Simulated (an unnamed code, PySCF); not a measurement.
# Timings for C2H5O2: r²SCAN and more

C2H5O2 (SMILES O[CH+]CO) has 9 atoms, and is taken here with a charge of +1 and with spin multiplicity 1.

Neighbour distances: C–O 1.24 to 1.39 Å, C–C 1.46 Å, O–H 0.96 to 1.00 Å, C–H 1.09 to 1.11 Å. Single points, computed with the unnamed code. Hardware for each run: 2 threads of an Arm Neoverse V1.
- r²SCAN-D4 (def2-SVP, 81 functions; no search from other starts): 1.2 s; energy −229.05858 hartree
- HF (STO-3G, 25 functions): 0.10 s; energy −225.14963 hartree

No cost ratio is given, since the runs differ in settings.

Another geometry was used too. Neighbour distances: C–O 1.25 to 1.38 Å, C–C 1.47 Å, O–H 0.97 to 1.01 Å, C–H 1.10 to 1.11 Å. Single point, run with PySCF 2.14.0 (with in-house routines). Settings: def2-TZVP (154 functions); density fitting; PBE0-D3(BJ). Result: energy −229.20105 hartree, HOMO–LUMO gap 6.30 eV.

The r²SCAN-D4/def2-SVP run was launched with `dft run input.yaml --threads 2 --pin off --max-ram 4350MiB --events-out events.jsonl --progress --plain --runs-dir runs`.

Times are wall-clock times, each measured once on a shared host, where other jobs can slow it. The times of the unnamed code are those of a development build of December 2026. Unless noted, its times include a search for a lower state from other starts. Results belong to these settings; their convergence is not shown here.
